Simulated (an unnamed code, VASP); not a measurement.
# The cost of calculations on LiSiI5

The system is a crystal of composition LiSiI5. A relaxation of cell and atoms at the r²SCAN+rVV10 level (7 atoms, 4×4×4 k mesh) finished in 60 s in the unnamed code, on 4 threads of an Arm Neoverse V1.

Starting cell: 7 atoms, space group P4/mmm, edges of 5.242, 5.242 and 7.739 Å, angles of 90°, 30.38 Å³ per atom. Relaxation of cell and atoms, run with the unnamed code. Further output: fields on a grid. Settings: plane waves to 500 eV with PAW; a 4×4×4 k mesh; no spin polarisation. r²SCAN+rVV10 took 60 s on 4 threads of an Arm Neoverse V1. Result: relaxed volume 32.31 Å³/atom, no gap.

The cell is the same as at the start above. Single point with forces and stress, computed with VASP 6.6.1. Settings: plane waves to 750 eV with PAW (I, Li_sv, Si); a 4×4×2 k mesh; no spin polarisation; PBEsol. Result: no gap, pressure 0.0 GPa.

The r²SCAN+rVV10 run was launched with `dft run input.yaml --threads 4 --pin off --max-ram 4608MiB --backend cpu --events-out ev --progress --plain --runs-dir out`.

Times are wall-clock times, each measured once on a host shared with other jobs, which makes it rough. The unnamed code was a development build of December 2026, and later builds may differ in speed. Results belong to these settings; their convergence is not shown here.
